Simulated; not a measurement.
# What B3LYP and PBE0 cost for C3H5Si

C3H5Si (SMILES [C+]#CC[SiH3]) has 9 atoms, and is taken here with a charge of +1 and with spin multiplicity 1. A geometry optimisation at the PBE0-D4/def2-TZVP level (160 basis functions) needed 91 s, on 2 threads of an Arm Neoverse V2. Every run below took under five minutes.

Neighbour distances at the start: Si–C 2.22 Å, C–C 1.23 to 1.38 Å, Si–H 1.46 to 1.47 Å, C–H 1.09 Å. Geometry optimisations, computed with an electronic-structure code.

| Method | Basis | Energy (hartree) | Wall time | Hardware |
| --- | --- | --- | --- | --- |
| B3LYP-D4 | def2-SVP (85 functions) | −406.26531 | 4.1 min | 1 thread, Intel Xeon at 2.5 GHz (Skylake/Cascade Lake) |
| PBE0-D4 | def2-TZVP (160 functions) | −406.23761 | 91 s | 2 threads, Arm Neoverse V2 |

No cost ratio is given, since the runs differ in hardware and settings.

The PBE0-D4/def2-TZVP run was launched with `dft run in.yaml --threads 2 --pin off --events-out ev --progress --plain --max-ram 4352MiB`.

Times are wall-clock times, each measured once on a shared host, where other jobs can slow it. The program was a development build of December 2026, and later builds may differ in speed. Unless noted, its times include a search for a lower state from other starts. Results belong to these settings; their convergence is not shown here.
